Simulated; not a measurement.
# C5H5NO2: results and run times by method

C5H5NO2 (SMILES CN1C(=O)C=CC1=O) has 13 atoms, and is taken here as neutral and with spin multiplicity 1. A run at the CCSD(T)/def2-TZVPP level (318 basis functions) needed 23 s, on one NVIDIA H100 GPU and 2 threads of an AMD EPYC 7R13 (Zen 3). Every run below took under a minute.

Neighbour distances: C–O 1.20 Å, C–N 1.38 to 1.44 Å, C–C 1.33 to 1.50 Å, C–H 1.08 to 1.09 Å. Single points, computed with an electronic-structure code. Each run used one NVIDIA H100 GPU and 2 threads of an AMD EPYC 7R13 (Zen 3).

| Method | Basis | Energy (hartree) | Correlation energy (hartree) | HOMO–LUMO gap (eV) | Dipole (D) | Wall time | Notes |
| --- | --- | --- | --- | --- | --- | --- | --- |
| BLYP-D4 | def2-TZVPP (318 functions) | −398.82531 | – | 2.81 | – | 3.4 s |  |
| revPBE-D4 | def2-TZVPP (318 functions) | −398.83603 | – | 2.77 | – | 3.8 s |  |
| B97M-V | def2-TZVPP (318 functions) | −398.86365 | – | 3.43 | – | 4.0 s |  |
| r²SCAN-D4 | def2-TZVPP (318 functions) | −398.69873 | – | 3.16 | 1.04 | 4.1 s | also forces |
| BHLYP-D4 | def2-TZVPP (318 functions) | −398.69324 | – | 7.65 | – | 3.8 s |  |
| HSE06-D4 | def2-TZVPP (318 functions) | −398.44657 | – | 4.52 | – | 3.7 s |  |
| PBE0-D4 | def2-TZVPP (318 functions) | −398.46705 | – | 5.30 | – | 3.2 s |  |
| B2PLYP | def2-TZVPP (318 functions) | −398.60226 | – | – | – | 4.8 s | 8 frozen orbitals |
| MP2 | def2-QZVPP (606 functions) | −398.14741 | −1.53314 | – | – | 10 s | 8 frozen orbitals |
| RPA@PBE | def2-TZVPP (318 functions) | −398.73465 | −2.23005 | – | – | 11 s | 8 frozen orbitals |
| CCSD(T) | def2-TZVPP (318 functions) | −398.11971 | −1.52266 | – | – | 23 s | 8 frozen orbitals |

No ratio to BLYP-D4/def2-TZVPP is drawn for the higher levels, because of different settings or a GPU on a shared host.

The CCSD(T)/def2-TZVPP run was launched with `dft run in.yaml --threads 2 --pin off --events-out ev --progress --plain --max-ram 32768MiB --backend cuda --devices 0, --max-vram 18GiB`.

Times are wall-clock times, each measured once on a shared host, where other jobs can slow it. Other jobs may have used the GPU too. The times of the program are those of a development build of December 2026. Unless noted, its times include a search for a lower state from other starts. Results belong to these settings; their convergence is not shown here.
